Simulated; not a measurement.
# C4H9AlN2 at 3 levels of theory: results, times and hardware

C4H9AlN2 (SMILES C=[N][AlH2-][N+]#CCC) has 16 atoms, and is taken here as neutral and with spin multiplicity 1. A run at the CCSD(T)/def2-SVP level (147 basis functions) finished in 28 s, on 4 threads of an Arm Neoverse V1. Every run below took under a minute.

Neighbour distances include: Al–N 1.82 to 2.04 Å, C–N 1.15 to 1.25 Å, C–C 1.45 to 1.53 Å, Al–H 1.60 Å. Single points, run with an electronic-structure code. Each one ran with 4 threads of an Arm Neoverse V1.

| Method | Basis | Energy (hartree) | Correlation energy (hartree) | Wall time | Notes |
| --- | --- | --- | --- | --- | --- |
| MP2 | def2-TZVPP (354 functions) | −508.77882 | −1.13466 | 9.0 s | 11 frozen orbitals |
| CCSD(T) | def2-SVP (147 functions) | −508.28664 | −1.02995 | 28 s | 11 frozen orbitals |

No ratio is drawn from the two times, since the runs differ in settings.

Another geometry was used too. Neighbour distances include: Al–N 1.80 to 2.01 Å, C–N 1.15 to 1.24 Å, C–C 1.43 to 1.53 Å, Al–H 1.55 to 1.56 Å. Single point, computed with an electronic-structure code. Settings: def2-SVP (147 functions); no search from other starts. r²SCAN-D4 took 2.0 s on 4 threads of an Arm Neoverse V1. Result: energy −509.28150 hartree.

The CCSD(T)/def2-SVP run was launched with `dft run input.yaml --threads 4 --pin off --max-ram 7830MiB --events-out events.jsonl --progress --plain --runs-dir runs`.

Times are wall-clock times, each measured once on a host shared with other jobs, which makes it rough. The times of the program are those of a development build of December 2026. Unless noted, its times include a search for a lower state from other starts. Results belong to these settings; their convergence is not shown here.
